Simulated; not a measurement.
# Timings for GeSbH2OF: HF and r²SCAN

GeSbH2OF (SMILES [OH][Ge]#[SbH][F]) has 6 atoms, and is taken here as neutral and with spin multiplicity 1. A run at the r²SCAN-D4/def2-SVP level (96 basis functions) finished in 3.0 s, on 1 thread of an Intel Xeon Platinum 8259CL (Cascade Lake). Every run below took under ten seconds.

Neighbour distances include: Ge–Sb 2.74 Å, Sb–F 2.06 Å, Ge–O 1.73 Å, Sb–H 1.74 Å. Single points, run with an electronic-structure code. Each run used 1 thread of an Intel Xeon Platinum 8259CL (Cascade Lake).

| Method | Basis | Energy (hartree) | HOMO–LUMO gap (eV) | Wall time | Notes |
| --- | --- | --- | --- | --- | --- |
| r²SCAN-D4 | def2-SVP (96 functions) | −2493.15961 | 2.39 | 3.0 s | no search from other starts; core potential |
| HF | STO-3G (57 functions) | −8476.12186 | – | 1.2 s |  |

No ratio is drawn from the two times, since the runs differ in settings.

The r²SCAN-D4/def2-SVP run was launched with `dft run input.yaml --threads 1 --pin off --max-ram 2610MiB --events-out events.jsonl --progress --plain --runs-dir runs`.

Each time is the wall time of a single run on a shared host, where other jobs can slow it. The times of the program are those of a development build of December 2026. Unless noted, its times include a search for a lower state from other starts. Results belong to these settings; their convergence is not shown here.
